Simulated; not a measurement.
# How long does CCSD(T) take for Si3Te3?

Si3Te3 has 6 atoms, and is taken here as neutral and with spin multiplicity 1. A run at the CCSD(T)/def2-SVP level (132 basis functions) needed 28 s, on 4 threads of an Arm Neoverse V2, building on an earlier run.

Neighbour distances: Te–Te 3.22 Å, Si–Te 2.39 to 3.00 Å, Si–Si 2.41 Å. Single points, run with an electronic-structure code. Settings: no search from other starts; core potential; started from an earlier run. Each one ran with 4 threads of an Arm Neoverse V2.

| Method | Basis | Energy (hartree) | Correlation energy (hartree) | HOMO–LUMO gap (eV) | Dipole (D) | Wall time | Notes |
| --- | --- | --- | --- | --- | --- | --- | --- |
| PBE-D4 | def2-TZVP (261 functions) | −1672.24384 | – | 1.54 | 0.75 | 4.4 s | also forces |
| r²SCAN-D4 | def2-TZVP (261 functions) | −1672.89914 | – | 1.68 | – | 8.5 s |  |
| BHLYP-D4 | def2-TZVP (261 functions) | −1672.48845 | – | 3.98 | – | 12 s |  |
| PBE0-D4 | def2-TZVP (261 functions) | −1672.34867 | – | 2.77 | – | 9.5 s |  |
| r²SCANh-D4 | def2-TZVP (261 functions) | −1672.85567 | – | 2.15 | – | 13 s |  |
| CCSD(T) | def2-SVP (132 functions) | −1668.21016 | −0.70237 | – | – | 28 s | 27 frozen orbitals |

No ratio to PBE-D4/def2-TZVP is drawn for the higher levels, since the runs differ in settings.

The CCSD(T)/def2-SVP run was launched with `dft run in.yaml --threads 4 --pin off --events-out ev --progress --plain --max-ram 4787MiB`.

Times are wall-clock times, each measured once on a shared host, where other jobs can slow it. The times of the program are those of a development build of December 2026. Results belong to these settings; their convergence is not shown here.
